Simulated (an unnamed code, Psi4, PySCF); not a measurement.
What PBE and CCSD(T) cost for C2H3FO

C2H3FO has 7 atoms, and is taken here as neutral and with spin multiplicity 1. A run at the CCSD(T)/cc-pVQZ level (310 basis functions) needed 6.5 s in the unnamed code, on one NVIDIA H100 GPU and 5 threads of an AMD EPYC 7R13 (Zen 3).

Neighbour distances: C–F 1.37 Å, C–O 1.20 Å, C–C 1.49 Å, C–H 1.09 Å. Single points, run with the unnamed code.

Method          Basis                    Energy (hartree)  Correlation energy (hartree)  HOMO–LUMO gap (eV)  Wall time  Hardware                                            Notes
LDA             6-31G (42 functions)     −251.12096        –                             –                   0.49 s     1 thread, AMD EPYC 7R13 (Zen 3)
PBE             6-31G (42 functions)     −252.75242        –                             5.42                0.80 s     1 thread, AMD EPYC 7R13 (Zen 3)
r²SCAN          6-31G (42 functions)     −252.89448        –                             –                   1.4 s      1 thread, AMD EPYC 7R13 (Zen 3)
HF              6-31G (42 functions)     −251.69130        –                             –                   0.46 s     1 thread, AMD EPYC 7R13 (Zen 3)                     unrestricted
B3LYP           6-31G (42 functions)     −253.01953        –                             –                   0.79 s     1 thread, AMD EPYC 7R13 (Zen 3)
PBE0            6-31G (42 functions)     −252.75000        –                             8.29                0.80 s     1 thread, AMD EPYC 7R13 (Zen 3)
ωB97M-V         6-31G (42 functions)     −252.93456        –                             13.13               3.0 s      1 thread, AMD EPYC 7R13 (Zen 3)
B2PLYP          6-31G (42 functions)     −252.72276        –                             –                   1.1 s      1 thread, AMD EPYC 7R13 (Zen 3)                     4 frozen orbitals
RPA@PBE         6-31G (42 functions)     −252.30092        −0.64329                      –                   1.1 s      1 thread, AMD EPYC 7R13 (Zen 3)                     4 frozen orbitals
MRCISD+Q(8,8)   6-31G (42 functions)     −252.14099        –                             –                   9.5 s      1 thread, AMD EPYC 7R13 (Zen 3)                     frozen core
SC-NEVPT2(8,8)  6-31G (42 functions)     −252.10612        –                             –                   7.5 s      1 thread, AMD EPYC 7R13 (Zen 3)                     frozen core
CCSD(T)         6-31G (42 functions)     −252.14581        −0.45451                      –                   0.74 s     1 thread, AMD EPYC 7R13 (Zen 3)                     4 frozen orbitals
CCSD(T)         cc-pVQZ (310 functions)  −252.82780        −0.91558                      –                   6.5 s      1 × NVIDIA H100 + 5 threads, AMD EPYC 7R13 (Zen 3)  4 frozen orbitals
BCCD(T)         6-31G (42 functions)     −252.14607        −0.45477                      –                   0.88 s     1 thread, AMD EPYC 7R13 (Zen 3)                     4 frozen orbitals
CCSDT(Q)        6-31G (42 functions)     −252.14786        −0.45654                      –                   26 s       1 thread, AMD EPYC 7R13 (Zen 3)                     4 frozen orbitals
CCSDTQ          STO-3G (23 functions)    −248.64910        −0.22784                      –                   63 s       1 thread, AMD EPYC 7R13 (Zen 3)                     4 frozen orbitals

With matching settings and hardware, RPA@PBE/6-31G took about 0.75 times as long as r²SCAN/6-31G, SC-NEVPT2(8,8)/6-31G about 5.3 times and CCSDT(Q)/6-31G about 18 times. A ratio under one can come from fewer iterations or a quieter host. No ratio to r²SCAN/6-31G is drawn for some of the others, because of different hardware or settings or a very short run.

Another geometry was used too. Neighbour distances: C–F 1.35 Å, C–O 1.18 Å, C–C 1.49 Å, C–H 1.09 Å. Single points, run with Psi4 1.11. Settings: aug-cc-pVDZ (119 functions).

Method      Energy (hartree)  Correlation energy (hartree)  HOMO–LUMO gap (eV)  Dipole (D)  Notes
PBE         −252.85982        –                             5.65                2.87        also forces
M06-L       −253.09984        –                             6.34                2.91        also forces
HF          −251.83331        –                             14.19               3.30        also forces
PBE0        −252.86456        –                             8.54                2.99        also forces
DSD-PBEP86  −252.68611        –                             –                   –           4 frozen orbitals; density fitting for correlation
MP2         −252.50732        −0.67401                      –                   –           4 frozen orbitals
MP3         −252.51805        −0.68474                      –                   –           4 frozen orbitals
CCSD        −252.52809        −0.69478                      –                   –           4 frozen orbitals

MP2 gives 97 % of the correlation energy of CCSD.

Neighbour distances at the start: C–F 1.37 Å, C–O 1.19 Å, C–C 1.50 Å, C–H 1.10 to 1.11 Å. Geometry optimisations, computed with the unnamed code.

Method     Basis                       Energy (hartree)  Dipole (D)  Wall time  Hardware                                                Notes
LDA        def2-SVP (71 functions)     −251.01227        2.78        3.3 s      2 threads, Intel Xeon Platinum 8488C (Sapphire Rapids)
r²SCAN-D4  def2-TZVPP (166 functions)  −253.08490        2.98        12 s       4 threads, Intel Xeon at 2.7 GHz
B3LYP-D4   def2-TZVPP (166 functions)  −253.21614        2.99        11 s       4 threads, Intel Xeon at 2.7 GHz
B2PLYP     def2-TZVPP (166 functions)  −253.03749        –           56 s       4 threads, Intel Xeon Platinum 8259CL (Cascade Lake)    4 frozen orbitals

No ratio to LDA/def2-SVP is drawn for r²SCAN-D4/def2-TZVPP, B3LYP-D4/def2-TZVPP or B2PLYP/def2-TZVPP, since the runs differ in hardware and settings.

Neighbour distances: C–F 1.35 Å, C–O 1.18 Å, C–C 1.49 Å, C–H 1.09 Å. Single points, run with PySCF 2.14.0. Settings: aug-cc-pVDZ (119 functions).

Method   Energy (hartree)  Correlation energy (hartree)  HOMO–LUMO gap (eV)  Dipole (D)  Notes
PBE      −252.85982        –                             5.65                2.87
r²SCAN   −253.00743        –                             6.29                2.97
B3LYP    −253.13185        –                             7.96                2.99
B2PLYP   −252.92173        –                             –                   –           4 frozen orbitals
MP2      −252.50732        −0.67401                      –                   –           4 frozen orbitals; also forces
CCSD(T)  −252.55129        −0.71797                      –                   –           4 frozen orbitals

MP2 gives 94 % of the correlation energy of CCSD(T).

The CCSD(T)/cc-pVQZ run was launched with:
    dft run in.yaml --threads 5 --pin off --events-out ev --progress --plain --max-ram 130560MiB --backend cuda --devices 0, --max-vram 75GiB

Each time is the wall time of a single run on a host shared with other jobs, which makes it rough. The unnamed code was a development build of December 2026, and later builds may differ in speed. Unless noted, its times include a search for a lower state from other starts. Results belong to these settings; their convergence is not shown here.
